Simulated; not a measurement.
# The cost of calculations on CH16OSi5

CH16OSi5 has 23 atoms, and is taken here as neutral and with spin multiplicity 1. A run at the CCSD(T)/def2-TZVPP level (496 basis functions) finished in 35 s, on one NVIDIA H100 GPU and 4 threads of an AMD EPYC 7R13 (Zen 3). Every run below took under a minute.

Neighbour distances include: Si–Si 2.33 to 2.34 Å, C–O 1.41 Å, Si–H 1.49 Å, O–H 0.96 Å. No bond of normal length joins Si5H12 and CH4O, which come within 2.33 Å. The geometry need not be a minimum. Single points, computed with an electronic-structure code.

| Method | Basis | Energy (hartree) | Correlation energy (hartree) | HOMO–LUMO gap (eV) | Wall time | Hardware | Notes |
| --- | --- | --- | --- | --- | --- | --- | --- |
| LDA | def2-TZVPP (496 functions) | −1563.64780 | – | – | 2.2 s | 1 × NVIDIA H100 + 4 threads, AMD EPYC 7R13 (Zen 3) |  |
| PBE-D4 | def2-TZVPP (496 functions) | −1569.60032 | – | – | 2.0 s | 1 × NVIDIA H100 + 4 threads, AMD EPYC 7R13 (Zen 3) |  |
| B97M-V | def2-TZVPP (496 functions) | −1570.10811 | – | – | 3.6 s | 1 × NVIDIA H100 + 4 threads, AMD EPYC 7R13 (Zen 3) |  |
| r²SCAN-D4 | def2-TZVPP (496 functions) | −1570.29688 | – | – | 2.9 s | 1 × NVIDIA H100 + 4 threads, AMD EPYC 7R13 (Zen 3) |  |
| HF | STO-3G (71 functions) | −1548.59607 | – | – | 0.51 s | 4 threads, AMD EPYC 7R13 (Zen 3) |  |
| B3LYP-D4 | def2-TZVPP (496 functions) | −1570.65171 | – | – | 3.4 s | 1 × NVIDIA H100 + 4 threads, AMD EPYC 7R13 (Zen 3) |  |
| PBE0-D4 | def2-TZVPP (496 functions) | −1569.76301 | – | 7.27 | 2.4 s | 1 × NVIDIA H100 + 4 threads, AMD EPYC 7R13 (Zen 3) |  |
| ωB97M-V | def2-TZVPP (496 functions) | −1570.29198 | – | – | 3.8 s | 1 × NVIDIA H100 + 4 threads, AMD EPYC 7R13 (Zen 3) |  |
| PBE-QIDH | def2-TZVPP (496 functions) | −1569.30023 | – | – | 3.9 s | 1 × NVIDIA H100 + 4 threads, AMD EPYC 7R13 (Zen 3) | 27 frozen orbitals |
| MP2 | def2-QZVPP (944 functions) | −1567.99371 | −1.15681 | – | 6.5 s | 1 × NVIDIA H100 + 4 threads, AMD EPYC 7R13 (Zen 3) | 27 frozen orbitals |
| RPA@PBE | def2-TZVPP (496 functions) | −1568.68526 | −2.00758 | – | 4.6 s | 1 × NVIDIA H100 + 4 threads, AMD EPYC 7R13 (Zen 3) | 27 frozen orbitals |
| CCSD(T) | def2-TZVPP (496 functions) | −1568.03254 | −1.24518 | – | 35 s | 1 × NVIDIA H100 + 4 threads, AMD EPYC 7R13 (Zen 3) | 27 frozen orbitals |

No ratio to PBE-D4/def2-TZVPP is drawn for the higher levels, because of different settings or a GPU on a shared host.

The CCSD(T)/def2-TZVPP run was launched with `dft run in.yaml --threads 4 --pin off --events-out ev --progress --plain --max-ram 46080MiB --backend cuda --devices 0, --max-vram 37GiB`.

Times are wall-clock times, each measured once on a host shared with other jobs, which makes it rough. Other jobs may have used the GPU too. The program was a development build of December 2026, and later builds may differ in speed. Unless noted, its times include a search for a lower state from other starts. The results hold for the settings shown, and need not be converged.
